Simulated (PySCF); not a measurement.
# C8H9F: results and run times by method

C8H9F (SMILES C=CC1=CCCC(F)=C1) has 18 atoms, and is taken here as neutral and with spin multiplicity 1. An NMR calculation at the PBE0/pcSseg-1 level (198 basis functions) needed 28 s in PySCF, on 1 thread of an Arm Neoverse V2.

Neighbour distances: C–F 1.35 Å, C–C 1.33 to 1.53 Å, C–H 1.08 to 1.10 Å. NMR calculations with field gradients, run with PySCF 2.14.0 (with in-house routines). Settings: pcSseg-1 (198 functions); density fitting. Hardware for each run: 1 thread of an Arm Neoverse V2.
- B97-2 (also a triplet excitation): 30 s; mean C shielding 79.5 ppm, mean H shielding 27.51 ppm, HOMO–LUMO gap 4.78 eV
- PBE0: 28 s; mean C shielding 78.1 ppm, mean H shielding 27.37 ppm, HOMO–LUMO gap 5.06 eV

No ratio is drawn from the two times, since the runs differ in settings.

Times are wall-clock times, each measured once on a shared host, where other jobs can slow it. Results belong to these settings; their convergence is not shown here.
